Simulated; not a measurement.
# How long does CCSD(T) take for C2H5GaO?

C2H5GaO has 9 atoms, and is taken here as neutral and with spin multiplicity 1. A run at the CCSD(T)/def2-SVP level (99 basis functions) took 6.9 s, on 2 threads of an Arm Neoverse V2. Every run below took under ten seconds.

Neighbour distances include: Ga–O 2.32 Å, Ga–C 2.08 Å, C–O 1.45 Å, C–C 1.51 Å. Single points, computed with an electronic-structure code. Each one ran with 2 threads of an Arm Neoverse V2.
- MP2 (def2-TZVPP, 211 functions; 12 frozen orbitals): 4.2 s; energy −2077.57738 hartree, correlation energy −0.79546 hartree
- CCSD(T) (def2-SVP, 99 functions; 12 frozen orbitals): 6.9 s; energy −2077.07169 hartree, correlation energy −0.71746 hartree

No ratio is drawn from the two times, since the runs differ in settings.

Another geometry was used too. Neighbour distances include: Ga–O 2.09 Å, Ga–C 2.17 Å, C–O 1.51 Å, C–C 1.52 Å. Single point, run with an electronic-structure code. Settings: def2-SVP (99 functions); no search from other starts. r²SCAN-D4 took 1.5 s on 2 threads of an Arm Neoverse V2. Result: energy −2078.79740 hartree.

The CCSD(T)/def2-SVP run was launched with `dft run input.yaml --threads 2 --pin off --max-ram 4350MiB --events-out events.jsonl --progress --plain --runs-dir runs`.

Each time is the wall time of a single run on a shared host, where other jobs can slow it. The times of the program are those of a development build of December 2026. Unless noted, its times include a search for a lower state from other starts. The results hold for the settings shown, and need not be converged.
